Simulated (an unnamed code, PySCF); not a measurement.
# How long does RPA@PBE0 take for C3H5ClGe?

C3H5ClGe has 10 atoms, and is taken here as neutral and with spin multiplicity 1. A run at the RPA@PBE0/def2-QZVPP level (480 basis functions) finished in 47 s in the unnamed code, on 4 threads of an Arm Neoverse V1.

Neighbour distances include: Ge–Cl 2.17 Å, Ge–C 1.93 to 2.38 Å, C–C 1.35 to 1.52 Å, Ge–H 1.54 Å. NMR calculations, computed with PySCF 2.14.0 (with in-house routines). Settings: pcSseg-2 (284 functions); density fitting. Each one ran with 1 thread of an Arm Neoverse V1.
- BLYP: mean C shielding 54.6 ppm, mean H shielding 26.26 ppm, HOMO–LUMO gap 5.19 eV
- PBE: mean C shielding 59.5 ppm, mean H shielding 26.03 ppm, HOMO–LUMO gap 5.22 eV
- B3LYP: mean C shielding 58.9 ppm, mean H shielding 26.37 ppm, HOMO–LUMO gap 6.88 eV
- PBE0: mean C shielding 64.6 ppm, mean H shielding 26.22 ppm, HOMO–LUMO gap 7.34 eV
- ωB97X-D: mean C shielding 64.9 ppm, mean H shielding 26.41 ppm, HOMO–LUMO gap 10.98 eV

On like hardware and at like settings, PBE0 took about as long as PBE.

Another geometry was used too. Neighbour distances include: Ge–Cl 2.12 Å, Ge–C 1.98 to 2.44 Å, C–C 1.33 to 1.50 Å, Ge–H 1.54 Å. Single point, computed with the unnamed code. Settings: def2-QZVPP (480 functions). RPA@PBE0 (17 frozen orbitals) took 47 s on 4 threads of an Arm Neoverse V1. Result: energy −2653.19667 hartree, correlation energy −1.74415 hartree.

The RPA@PBE0/def2-QZVPP run was launched with `dft run input.yaml --threads 4 --pin off --max-ram 10800MiB --backend cpu --events-out ev --progress --plain --runs-dir out`.

Each time is the wall time of a single run on a shared host, where other jobs can slow it. The times of the unnamed code are those of a development build of December 2026. Unless noted, its times include a search for a lower state from other starts. The results hold for the settings shown, and need not be converged.
